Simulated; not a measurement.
# Timings for CHF3Mo: PBE, PBE0 and more

CHF3Mo has 6 atoms, and is taken here with a charge of +1 and with spin multiplicity 2. A run at the PBE0-D4/def2-TZVP level (170 basis functions) finished in 36 s, on 4 threads of an Arm Neoverse V2, building on an earlier run. Every run below took under a minute.

Neighbour distances: Mo–F 1.86 Å, Mo–C 1.72 Å, C–H 1.10 Å. Single points, run with an electronic-structure code. Settings: def2-TZVP (170 functions); unrestricted; no search from other starts; core potential; started from an earlier run. Each run used 4 threads of an Arm Neoverse V2.

| Method | Energy (hartree) | Wall time |
| --- | --- | --- |
| PBE-D4 | −406.03823 | 6.0 s |
| r²SCAN-D4 | −406.21726 | 16 s |
| PBE0-D4 | −405.95223 | 36 s |

No ratio to PBE-D4 is drawn for r²SCAN-D4 or PBE0-D4, because of a start from an earlier run.

The PBE0-D4 run was launched with `dft run in.yaml --threads 4 --pin off --events-out ev --progress --plain --max-ram 3916MiB`.

Each time is the wall time of a single run on a shared host, where other jobs can slow it. The times of the program are those of a development build of December 2026. Results belong to these settings; their convergence is not shown here.
